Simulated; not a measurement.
# What HF and r²SCAN cost for Si2NHO

Si2NHO (SMILES N=[Si]=[Si]=O) has 5 atoms, and is taken here as neutral and with spin multiplicity 1. A run at the r²SCAN-D4/def2-SVP level (69 basis functions) finished in 1.9 s, on 1 thread of an Arm Neoverse V1.

Neighbour distances: Si–Si 2.27 Å, Si–O 1.51 Å, Si–N 1.61 Å, N–H 1.00 Å. Single points, computed with an electronic-structure code. Each one ran with 1 thread of an Arm Neoverse V1.

| Method | Basis | Energy (hartree) | Wall time | Notes |
| --- | --- | --- | --- | --- |
| r²SCAN-D4 | def2-SVP (69 functions) | −709.09435 | 1.9 s | no search from other starts |
| HF | STO-3G (29 functions) | −699.20448 | 0.14 s |  |

No cost ratio is given, since the runs differ in settings.

The r²SCAN-D4/def2-SVP run was launched with `dft run input.yaml --threads 1 --pin off --max-ram 2610MiB --events-out events.jsonl --progress --plain --runs-dir runs`.

Each time is the wall time of a single run on a shared host, where other jobs can slow it. The program was a development build of December 2026, and later builds may differ in speed. Unless noted, its times include a search for a lower state from other starts. The results hold for the settings shown, and need not be converged.
